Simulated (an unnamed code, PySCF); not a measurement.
# The cost of calculations on C4H5BrN2

C4H5BrN2 (SMILES Cn1cnc(Br)c1) has 12 atoms, and is taken here as neutral and with spin multiplicity 1. A run at the CCSD(T)/def2-SVP level (141 basis functions) needed 60 s in the unnamed code, on 2 threads of an Arm Neoverse V2.

Neighbour distances: C–Br 1.89 Å, C–N 1.33 to 1.45 Å, C–C 1.39 Å, C–H 1.09 to 1.11 Å. Single points, computed with the unnamed code. Hardware for each run: 2 threads of an Arm Neoverse V2.

| Method | Basis | Energy (hartree) | Correlation energy (hartree) | Wall time | Notes |
| --- | --- | --- | --- | --- | --- |
| MP2 | def2-TZVPP (304 functions) | −2837.09787 | −1.32793 | 15 s | 15 frozen orbitals |
| CCSD(T) | def2-SVP (141 functions) | −2836.32658 | −1.16538 | 60 s | 15 frozen orbitals |

No cost ratio is given, since the runs differ in settings.

Another geometry was used too. Neighbour distances: C–Br 1.87 Å, C–N 1.31 to 1.44 Å, C–C 1.37 Å, C–H 1.07 to 1.09 Å. TDDFT calculation with polarisability, run with PySCF 2.14.0 (with in-house routines). Settings: def2-SVPD (201 functions); density fitting; PBE0 (6 singlets and 2 triplets). Result: lowest singlet excitation 5.58 eV, HOMO–LUMO gap 6.75 eV.

Neighbour distances: C–Br 1.87 Å, C–N 1.31 to 1.44 Å, C–C 1.37 Å, C–H 1.07 to 1.09 Å. Single point, computed with the unnamed code. Settings: def2-SVP (141 functions); no search from other starts. r²SCAN-D4 took 3.9 s on 2 threads of an Arm Neoverse V2. Result: energy −2838.41952 hartree, HOMO–LUMO gap 5.17 eV.

The CCSD(T)/def2-SVP run was launched with `dft run input.yaml --threads 2 --pin off --max-ram 5220MiB --events-out events.jsonl --progress --plain --runs-dir runs`.

Times are wall-clock times, each measured once on a shared host, where other jobs can slow it. The unnamed code was a development build of December 2026, and later builds may differ in speed. Unless noted, its times include a search for a lower state from other starts. The results hold for the settings shown, and need not be converged.
